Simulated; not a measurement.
# Timings for LiMg30O32: r²SCAN and HSE06

The system is a supercell of composition LiMg30O32 with a charge of −1 per cell. A run at the HSE06 level (63 atoms, 1×1×1 shifted k mesh) finished in 20 s, on one NVIDIA GB200 GPU and 8 threads of an Arm Neoverse V2.

Cell: 63 atoms, edges of 8.429 Å, angles of 90°, 9.51 Å³ per atom. Single points with forces, populations and analysis of states, computed with an electronic-structure code. Settings: a 1×1×1 shifted k mesh; spin-polarised; symmetry off. Each one ran with one NVIDIA GB200 GPU and 8 threads of an Arm Neoverse V2.

| Method | Basis | Gap (eV) | Largest force (eV/Å) | Net moment (μB) | Wall time |
| --- | --- | --- | --- | --- | --- |
| r²SCAN | PAW, 500 eV | 0.15 | 0.062 | 2.00 | 5.1 s |
| HSE06 | PAW, 420 eV | 0.49 | 0.308 | 2.00 | 20 s |

No cost ratio is given, since the runs differ in settings. At one k point in this cell, the results of HSE06 may be off.

The HSE06 run was launched with `dft run in.yaml --threads 8 --pin off --max-ram 118750MiB --runs-dir r --events-out ev --progress --plain --backend cuda --devices 0, --max-vram 170GiB`.

Each time is the wall time of a single run on a shared host, where other jobs can slow it. Other jobs may have used the GPU too. The program was a development build of December 2026, and later builds may differ in speed. With spin, its times can include a search for a lower state. Gaps lie between the cell's highest filled and lowest empty level on the k mesh. The 1×1×1 mesh is coarse, and a denser one would cost more. Results belong to these settings; their convergence is not shown here.
